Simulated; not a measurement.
# YPb31Te31: results and run times by method

The system is a supercell of composition YPb31Te31 with a charge of +1 per cell. A run at the HSE06 level (63 atoms, 1×1×1 shifted k mesh) finished in 2.1 min, on one NVIDIA H100 GPU and 4 threads of an AMD EPYC 7R13 (Zen 3). Every run below took under five minutes.

Cell: 63 atoms, edges of 12.880 Å, angles of 90°, 33.92 Å³ per atom. Single points with forces, populations and analysis of states, run with an electronic-structure code. Settings: a 1×1×1 shifted k mesh; no spin polarisation; symmetry off. Hardware for each run: one NVIDIA H100 GPU and 4 threads of an AMD EPYC 7R13 (Zen 3).
- r²SCAN (plane waves to 500 eV with PAW): 12 s; gap 1.20 eV, largest force 0.082 eV/Å
- HSE06 (plane waves to 420 eV with PAW): 2.1 min; largest force 0.049 eV/Å

No cost ratio is given, since the runs differ in settings. At one k point in this cell, the results of HSE06 may be off.

The HSE06 run was launched with `dft run in.yaml --threads 4 --pin off --max-ram 42750MiB --runs-dir r --events-out ev --progress --plain --backend cuda --devices 0, --max-vram 37GiB`.

Each time is the wall time of a single run on a host shared with other jobs, which makes it rough. Other jobs may have used the GPU too. The program was a development build of December 2026, and later builds may differ in speed. Gaps lie between the cell's highest filled and lowest empty level on the k mesh. Results belong to these settings; their convergence is not shown here.
